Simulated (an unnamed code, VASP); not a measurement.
# Timings for W2Se3S: PBE and r²SCAN

The system is a crystal of composition W2Se3S. A relaxation of cell and atoms at the r²SCAN+rVV10 level (6 atoms, 6×6×4 k mesh) took 65 min in VASP, with 1 MPI rank on an AMD EPYC (Zen 5).

Starting cell: 6 atoms, space group P-6m2, edges of 4.546, 4.546 and 5.899 Å, angles of 90°, 90° and 120°, 17.60 Å³ per atom. Relaxation of cell and atoms, computed with VASP 6.6.1. Settings: plane waves to 550 eV with PAW (S, Se, W_sv); a 6×6×4 k mesh; no spin polarisation. r²SCAN+rVV10 took 65 min with 1 MPI rank on an AMD EPYC (Zen 5). Result: relaxed volume 18.70 Å³/atom, no gap.

The time of r²SCAN+rVV10 includes a first relaxation with PBE, which took 8.5 min.

Starting cell: 6 atoms, space group P-6m2, edges of 4.580, 4.580 and 9.452 Å, angles of 90°, 90° and 120°, 28.61 Å³ per atom. Relaxation of cell and atoms, computed with the unnamed code. Further output: populations. Settings: plane waves to 420 eV with PAW; a 6×6×2 k mesh; spin-polarised; PBE. Result: relaxed volume 24.60 Å³/atom, no gap.

Each step of the r²SCAN+rVV10 run was launched with `mpirun -np 1 vasp_std > vasp.out`.

Times are wall-clock times, each measured once on a shared host, where other jobs can slow it. The results hold for the settings shown, and need not be converged.
